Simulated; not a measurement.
C5H3FO3 at 2 levels of theory: results, times and hardware

C5H3FO3 (SMILES O=CC1=C(F)COC1=O) has 12 atoms, and is taken here as neutral and with spin multiplicity 1. A run at the r²SCAN-D4/def2-SVP level (141 basis functions) finished in 1.6 s, on 4 threads of an Arm Neoverse V2. Every run below took under ten seconds.

Neighbour distances: C–F 1.32 Å, C–O 1.19 to 1.40 Å, C–C 1.34 to 1.50 Å, C–H 1.10 to 1.11 Å. Single points, computed with an electronic-structure code. Hardware for each run: 4 threads of an Arm Neoverse V2.

Method     Basis                     Energy (hartree)  Wall time  Notes
r²SCAN-D4  def2-SVP (141 functions)  −517.17410        1.6 s      no search from other starts
HF         STO-3G (48 functions)     −508.28202        0.20 s

No ratio is drawn from the two times, since the runs differ in settings.

The r²SCAN-D4/def2-SVP run was launched with:
    dft run input.yaml --threads 4 --pin off --max-ram 7830MiB --events-out events.jsonl --progress --plain --runs-dir runs

Times are wall-clock times, each measured once on a host shared with other jobs, which makes it rough. The times of the program are those of a development build of December 2026. Unless noted, its times include a search for a lower state from other starts. The results hold for the settings shown, and need not be converged.
